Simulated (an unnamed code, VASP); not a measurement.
# Si62P at 3 levels of theory: results, times and hardware

The system is a supercell of composition Si62P with a charge of −1 per cell. A run at the HSE06 level (63 atoms, 1×1×1 shifted k mesh) finished in 41 s in the unnamed code, on one NVIDIA H100 GPU and 2 threads of an AMD EPYC 7R13 (Zen 3).

Cell: 63 atoms, edges of 10.866 Å, angles of 90°, 20.36 Å³ per atom. Single points with forces, populations and analysis of states, computed with the unnamed code. Settings: a 1×1×1 shifted k mesh; no spin polarisation; symmetry off. Hardware for each run: one NVIDIA H100 GPU and 2 threads of an AMD EPYC 7R13 (Zen 3).

| Method | Basis | Gap (eV) | Largest force (eV/Å) | Wall time |
| --- | --- | --- | --- | --- |
| r²SCAN | PAW, 500 eV | 0.54 | 0.310 | 16 s |
| HSE06 | PAW, 420 eV | 0.84 | 0.324 | 41 s |

No ratio is drawn from the two times, since the runs differ in settings.

Another structure of this composition, at the start: 63 atoms, edges of 10.888 Å, angles of 90°, 20.49 Å³ per atom. Relaxation of the atoms, computed with the unnamed code. Settings: plane waves to 500 eV with PAW; a 2×2×2 shifted k mesh; no spin polarisation. r²SCAN took 4.5 min on 8 threads of an Intel Xeon Platinum 8488C (Sapphire Rapids). Result: gap 0.31 eV.

Starting cell: 63 atoms, edges of 10.866 Å, angles of 90°, 20.36 Å³ per atom. Its atoms' positions may differ from those above. Relaxation of the atoms, computed with the unnamed code. Further output: populations and analysis of states. Settings: plane waves to 420 eV with PAW; a 1×1×1 shifted k mesh; no spin polarisation; symmetry off. HSE06 took 45 s on one NVIDIA H100 GPU and 2 threads of an AMD EPYC 7R13 (Zen 3). Result: gap 0.84 eV.

Another structure of this composition, at the start: 63 atoms, edges of 10.860 Å, angles of 90°, 20.33 Å³ per atom. Relaxation of the atoms, computed with VASP 6.6.1. Settings: plane waves to 520 eV with PAW (P, Si); a 1×1×1 k mesh; no spin polarisation; PBE. Result: no gap.

The HSE06 (single point) run was launched with `dft run in.yaml --threads 2 --pin off --max-ram 30400MiB --runs-dir r --events-out ev --progress --plain --backend cuda --devices 0, --max-vram 18GiB`.

Each time is the wall time of a single run on a host shared with other jobs, which makes it rough. Other jobs may have used the GPU too. The unnamed code was a development build of December 2026, and later builds may differ in speed. Gaps lie between the cell's highest filled and lowest empty level on the k mesh. The 1×1×1 mesh is coarse, and a denser one would cost more. Results belong to these settings; their convergence is not shown here.
